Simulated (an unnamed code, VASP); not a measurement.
# What r²SCAN cost for Tl2GeSe4

The system is a crystal of composition Tl2GeSe4. A relaxation of cell and atoms at the r²SCAN+rVV10 level (7 atoms, 4×4×6 k mesh) needed 99 min in VASP, with 1 MPI rank on an AMD EPYC (Zen 5).

Starting cell: 7 atoms, space group Cmmm, edges of 7.039, 7.039 and 3.887 Å, angles of 90°, 90° and 106.1°, 26.43 Å³ per atom. Relaxation of cell and atoms, computed with VASP 6.6.1. Settings: plane waves to 550 eV with PAW (Ge_d, Se, Tl_d); a 4×4×6 k mesh; no spin polarisation. r²SCAN+rVV10 took 99 min with 1 MPI rank on an AMD EPYC (Zen 5). Result: relaxed volume 26.62 Å³/atom, no gap.

The time of r²SCAN+rVV10 includes a first relaxation with PBE, which took 27 min.

Starting cell: 7 atoms, edges of 6.986, 7.075 and 3.869 Å, angles of 90.5°, 90° and 105.8°, 26.29 Å³ per atom. Relaxation of cell and atoms, computed with the unnamed code. Settings: plane waves to 420 eV with PAW; a 4×4×4 k mesh; no spin polarisation; PBEsol. Result: relaxed volume 26.42 Å³/atom, no gap.

Each step of the r²SCAN+rVV10 run was launched with `mpirun -np 1 vasp_std > vasp.out`.

Each time is the wall time of a single run on a host shared with other jobs, which makes it rough. Results belong to these settings; their convergence is not shown here.
